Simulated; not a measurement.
C6H7N: results and run times by method

C6H7N has 14 atoms, and is taken here with a charge of −1 and with spin multiplicity 2. A run at the PBE-QIDH/ANO-RCC-VTZP level (308 basis functions) needed 1.7 min, on one NVIDIA H100 GPU and 2 threads of an AMD EPYC 7R13 (Zen 3). Every run below took under five minutes.

Neighbour distances: C–N 1.33 Å, C–C 1.39 to 1.50 Å, C–H 1.08 to 1.09 Å. Single points, computed with an electronic-structure code. Each run used one NVIDIA H100 GPU and 2 threads of an AMD EPYC 7R13 (Zen 3).

Method    Basis                         Energy (hartree)  Wall time  Notes
B3LYP-D4  cc-pVTZ-DK (308 functions)    −287.80243        10 s       restricted open-shell
PBE-QIDH  ANO-RCC-VTZP (308 functions)  −287.41060        1.7 min    7 frozen orbitals; unrestricted; also forces

No ratio is drawn from the two times, since the runs differ in settings.

The PBE-QIDH/ANO-RCC-VTZP run was launched with:
    dft run in.yaml --threads 2 --pin off --events-out ev --progress --plain --max-ram 32768MiB --backend cuda --devices 0, --max-vram 18GiB

Times are wall-clock times, each measured once on a host shared with other jobs, which makes it rough. Other jobs may have used the GPU too. The program was a development build of December 2026, and later builds may differ in speed. Unless noted, its times include a search for a lower state from other starts. Results belong to these settings; their convergence is not shown here.
